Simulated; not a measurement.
The cost of calculations on InSnH4O2Cl

InSnH4O2Cl has 9 atoms, and is taken here as neutral and with spin multiplicity 1. A run at the r²SCAN-D4/def2-SVP level (118 basis functions) took 1.3 s, on 2 threads of an Intel Xeon 6975P-C (Granite Rapids). Every run below took under ten seconds.

Neighbour distances include: In–Cl 2.49 Å, Sn–O 2.12 to 2.53 Å, In–O 2.53 Å, Sn–H 1.90 Å. Single points, computed with an electronic-structure code. Each run used 2 threads of an Intel Xeon 6975P-C (Granite Rapids).

Method     Basis                     Energy (hartree)  HOMO–LUMO gap (eV)  Wall time  Notes
r²SCAN-D4  def2-SVP (118 functions)  −1017.37917       3.28                1.3 s      no search from other starts; core potential
HF         STO-3G (77 functions)     −12250.77910      –                   0.88 s

No cost ratio is given, since the runs differ in settings.

The r²SCAN-D4/def2-SVP run was launched with:
    dft run input.yaml --threads 2 --pin off --max-ram 4350MiB --events-out events.jsonl --progress --plain --runs-dir runs

Times are wall-clock times, each measured once on a host shared with other jobs, which makes it rough. The program was a development build of December 2026, and later builds may differ in speed. Unless noted, its times include a search for a lower state from other starts. Results belong to these settings; their convergence is not shown here.
